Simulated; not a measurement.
CH6BNTe: results and run times by method

CH6BNTe (SMILES NCB[TeH]) has 10 atoms, and is taken here as neutral and with spin multiplicity 1. A run at the CCSD(T)/def2-TZVPP level (227 basis functions) finished in 2.4 min, on 4 threads of an Arm Neoverse V1.

Neighbour distances include: B–Te 2.12 Å, C–N 1.46 Å, B–C 1.56 Å, Te–H 1.66 Å. Single points, computed with an electronic-structure code. Settings: core potential. Hardware for each run: 4 threads of an Arm Neoverse V1.

Method     Basis                       Energy (hartree)  Correlation energy (hartree)  HOMO–LUMO gap (eV)  Dipole (D)  Wall time  Notes
PBE-D4     def2-TZVPP (227 functions)  −389.21380        –                             3.16                1.48        2.1 s      also forces
r²SCAN-D4  def2-TZVPP (227 functions)  −389.41437        –                             3.76                1.55        4.3 s      also forces
PBE0-D4    def2-TZVPP (227 functions)  −389.24985        –                             5.41                –           2.5 s
ωB97M-V    def2-TZVPP (227 functions)  −389.28888        –                             9.45                1.56        9.5 s      also forces
ωB97X-V    def2-TZVPP (227 functions)  −389.33275        –                             9.75                –           6.5 s
B2PLYP     def2-TZVPP (227 functions)  −389.09511        –                             –                   –           4.8 s      7 frozen orbitals
MP2        def2-QZVPP (433 functions)  −388.69688        −1.15185                      –                   –           17 s       7 frozen orbitals
CCSD(T)    def2-TZVPP (227 functions)  −388.53889        −1.00147                      –                   –           2.4 min    7 frozen orbitals

At the same numerical settings on the same kind of machine, r²SCAN-D4/def2-TZVPP took about 2.0 times as long as PBE-D4/def2-TZVPP, and ωB97M-V/def2-TZVPP about 4.4 times. No ratio to PBE-D4/def2-TZVPP is drawn for the other higher levels, since the runs differ in settings.

The CCSD(T)/def2-TZVPP run was launched with:
    dft run in.yaml --threads 4 --pin off --events-out ev --progress --plain --max-ram 10444MiB

Times are wall-clock times, each measured once on a shared host, where other jobs can slow it. The program was a development build of December 2026, and later builds may differ in speed. Unless noted, its times include a search for a lower state from other starts. Results belong to these settings; their convergence is not shown here.
